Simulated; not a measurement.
# C5H8O2 at 11 levels of theory: results, times and hardware

C5H8O2 has 15 atoms, and is taken here with a charge of −1 and with spin multiplicity 2. A run at the CCSD(T)/def2-SVP level (138 basis functions) took 53 s, on 8 threads of an Arm Neoverse V2. Every run below took under a minute.

Neighbour distances: C–O 1.25 Å, C–C 1.51 Å, C–H 1.10 to 1.11 Å. Single points, computed with an electronic-structure code. Settings: def2-SVP (138 functions); unrestricted. Hardware for each run: 8 threads of an Arm Neoverse V2.

| Method | Energy (hartree) | Correlation energy (hartree) | Wall time | Notes |
| --- | --- | --- | --- | --- |
| PBE | −345.11242 | – | 1.3 s |  |
| SVWN5 | −342.65325 | – | 0.69 s |  |
| r²SCAN | −345.33275 | – | 2.5 s |  |
| HF | −343.39924 | – | 1.9 s |  |
| B3LYP | −345.52365 | – | 1.8 s |  |
| PBE0-D4 | −345.14143 | – | 1.6 s |  |
| ωB97M-V | −345.36704 | – | 6.0 s |  |
| B2PLYP | −345.15694 | – | 2.1 s | 7 frozen orbitals |
| MP2 | −344.46863 | −1.06940 | 1.9 s | 7 frozen orbitals |
| RPA@PBE | −345.02517 | −1.69006 | 2.0 s | 7 frozen orbitals |
| CCSD(T) | −344.55906 | −1.15982 | 53 s | 7 frozen orbitals |

No ratio to PBE is drawn for the higher levels, because of different settings or searches for a lower state. MP2 gives 92 % of the correlation energy of CCSD(T).

The CCSD(T) run was launched with `dft run run.yaml --threads 8 --pin off --max-ram 17400MiB --events-out events.jsonl --progress --plain --runs-dir runs`.

Each time is the wall time of a single run on a host shared with other jobs, which makes it rough. The program was a development build of December 2026, and later builds may differ in speed. Unless noted, its times include a search for a lower state from other starts. The results hold for the settings shown, and need not be converged.
